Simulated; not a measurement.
C7H6O2 at 9 levels of theory: results, times and hardware

C7H6O2 has 15 atoms, and is taken here with a charge of +1 and with spin multiplicity 2. A run at the CCSD(T)/def2-TZVPP level (363 basis functions) took 3.8 min, on one NVIDIA H100 GPU and 2 threads of an AMD EPYC 7R13 (Zen 3). Every run below took under five minutes.

Neighbour distances: C–O 1.20 to 1.35 Å, C–C 1.38 to 1.48 Å, O–H 0.97 Å, C–H 1.08 Å. Single points, computed with an electronic-structure code. Settings: unrestricted. Each one ran with one NVIDIA H100 GPU and 2 threads of an AMD EPYC 7R13 (Zen 3).

Method     Basis                       Energy (hartree)  Correlation energy (hartree)  Wall time  Notes
PBE-D4     def2-TZVPP (363 functions)  −420.16661        –                             16 s
r²SCAN-D4  def2-TZVPP (363 functions)  −420.42723        –                             30 s
B3LYP-D4   def2-TZVPP (363 functions)  −420.67225        –                             37 s
PBE0-D4    def2-TZVPP (363 functions)  −420.17427        –                             20 s
ωB97M-V    def2-TZVPP (363 functions)  −420.49934        –                             29 s
B2PLYP     def2-TZVPP (363 functions)  −420.31118        –                             33 s       9 frozen orbitals
MP2        def2-QZVPP (693 functions)  −419.79263        −1.58776                      41 s       9 frozen orbitals
CCSD(T)    def2-TZVPP (363 functions)  −419.78391        −1.59663                      3.8 min    9 frozen orbitals

No ratio to PBE-D4/def2-TZVPP is drawn for the higher levels, because of different settings or searches for a lower state.

Another geometry was used too. Neighbour distances: C–O 1.11 to 1.24 Å, C–C 1.27 to 1.36 Å, O–H 0.89 Å, C–H 1.00 Å. The geometry need not be a minimum. Single point, computed with an electronic-structure code. Settings: STO-3G (51 functions); unrestricted; no search from other starts. RPA@PBE (9 frozen orbitals) took 4.6 s on 2 threads of an AMD EPYC 7R13 (Zen 3). Result: energy −413.20993 hartree, correlation energy −0.80973 hartree.

The CCSD(T)/def2-TZVPP run was launched with:
    dft run in.yaml --threads 2 --pin off --events-out ev --progress --plain --max-ram 32768MiB --backend cuda --devices 0, --max-vram 18GiB

Each time is the wall time of a single run on a host shared with other jobs, which makes it rough. Other jobs may have used the GPU too. The program was a development build of December 2026, and later builds may differ in speed. Unless noted, its times include a search for a lower state from other starts. Results belong to these settings; their convergence is not shown here.
